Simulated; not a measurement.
# In2NH5 at 3 levels of theory: results, times and hardware

In2NH5 has 8 atoms, and is taken here as neutral and with spin multiplicity 1. A run at the CCSD(T)/def2-TZVP level (161 basis functions) needed 22 s, on 2 threads of an Intel Xeon 6975P-C (Granite Rapids).

Neighbour distances: In–In 3.28 Å, In–N 2.23 to 2.33 Å, In–H 1.73 to 1.88 Å, N–H 1.02 Å. Single points, computed with an electronic-structure code. Settings: core potential. Each one ran with 2 threads of an Intel Xeon 6975P-C (Granite Rapids).

| Method | Basis | Energy (hartree) | Correlation energy (hartree) | HOMO–LUMO gap (eV) | Dipole (D) | Wall time | Notes |
| --- | --- | --- | --- | --- | --- | --- | --- |
| PBE0 | def2-TZVPD (194 functions) | −438.00206 | – | 4.67 | 2.92 | 4.2 s | also forces |
| CCSD(T) | def2-TZVP (161 functions) | −436.64945 | −0.83302 | – | – | 22 s | 9 frozen orbitals |

No ratio is drawn from the two times, since the runs differ in settings.

Another geometry was used too. Neighbour distances: In–In 3.14 Å, In–N 2.23 to 2.34 Å, In–H 1.69 to 1.75 Å, N–H 1.02 Å. Single point, run with an electronic-structure code. Settings: def2-SVP (91 functions); no search from other starts; core potential. r²SCAN-D4 took 0.93 s on 2 threads of an Intel Xeon 6975P-C (Granite Rapids). Result: energy −438.08821 hartree, HOMO–LUMO gap 3.93 eV.

The CCSD(T)/def2-TZVP run was launched with `dft run input.yaml --threads 2 --pin off --max-ram 4350MiB --events-out events.jsonl --progress --plain --runs-dir runs`.

Times are wall-clock times, each measured once on a host shared with other jobs, which makes it rough. The times of the program are those of a development build of December 2026. Unless noted, its times include a search for a lower state from other starts. Results belong to these settings; their convergence is not shown here.
